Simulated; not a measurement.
# The cost of calculations on Ti3

Ti3 has 3 atoms, and is taken here with a charge of −1 and with spin multiplicity 4, which need not be its ground state. A run at the RPA@PBE/def2-TZVPD level (144 basis functions) needed 5.5 s, on 4 threads of an AMD EPYC 7B13 (Zen 3), building on an earlier run.

Neighbour distances: Ti–Ti 2.32 Å. Single points, computed with an electronic-structure code. Settings: unrestricted; no search from other starts. Hardware for each run: 4 threads of an AMD EPYC 7B13 (Zen 3).

| Method | Basis | Energy (hartree) | Correlation energy (hartree) | Wall time | Notes |
| --- | --- | --- | --- | --- | --- |
| BLYP-D4 | def2-TZVPD (144 functions) | −2548.32673 | – | 4.3 s | started from an earlier run |
| PBE-D4 | def2-TZVPD (144 functions) | −2547.58503 | – | 3.6 s | started from an earlier run |
| r²SCAN-D4 | def2-TZVPD (144 functions) | −2548.11604 | – | 22 s | started from an earlier run |
| HF | STO-3G (54 functions) | −2518.66497 | – | 1.9 s |  |
| BHLYP-D4 | def2-TZVPD (144 functions) | −2548.01838 | – | 36 s | started from an earlier run |
| PBE0-D4 | def2-TZVPD (144 functions) | −2547.56371 | – | 28 s | started from an earlier run |
| r²SCAN0-D4 | def2-TZVPD (144 functions) | −2547.98678 | – | 35 s | started from an earlier run |
| RPA@PBE | def2-TZVPD (144 functions) | −2546.52246 | −1.84277 | 5.5 s | 15 frozen orbitals; started from an earlier run |

No ratio to PBE-D4/def2-TZVPD is drawn for the higher levels, because of a start from an earlier run. The highest filled level lies above zero in at least one run, where the extra charge is then held only by the finite basis. ⟨S²⟩ of the unrestricted determinant reaches 5.60, against 3.75 for a pure spin state.

The RPA@PBE/def2-TZVPD run was launched with `dft run in.yaml --threads 4 --pin off --events-out ev --progress --plain --max-ram 3916MiB`.

Times are wall-clock times, each measured once on a shared host, where other jobs can slow it. The program was a development build of December 2026, and later builds may differ in speed. Results belong to these settings; their convergence is not shown here.
